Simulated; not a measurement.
What HF and r²SCAN cost for C5H7GeNO

C5H7GeNO (SMILES O=Cc1cc[n]([GeH3])c1) has 15 atoms, and is taken here as neutral and with spin multiplicity 1. A run at the r²SCAN-D4/def2-SVP level (165 basis functions) needed 8.7 s, on 2 threads of an Arm Neoverse N1. Every run below took under ten seconds.

Neighbour distances include: Ge–N 1.84 Å, C–O 1.21 Å, C–N 1.36 to 1.38 Å, C–C 1.36 to 1.45 Å. Single points, computed with an electronic-structure code. Hardware for each run: 2 threads of an Arm Neoverse N1.

Method     Basis                     Energy (hartree)  HOMO–LUMO gap (eV)  Wall time  Notes
r²SCAN-D4  def2-SVP (165 functions)  −2401.02230       3.93                8.7 s      no search from other starts
HF         STO-3G (60 functions)     −2370.42677       –                   1.0 s

No cost ratio is given, since the runs differ in settings.

The r²SCAN-D4/def2-SVP run was launched with:
    dft run input.yaml --threads 2 --pin off --max-ram 5220MiB --events-out events.jsonl --progress --plain --runs-dir runs

Each time is the wall time of a single run on a shared host, where other jobs can slow it. The program was a development build of December 2026, and later builds may differ in speed. Unless noted, its times include a search for a lower state from other starts. The results hold for the settings shown, and need not be converged.
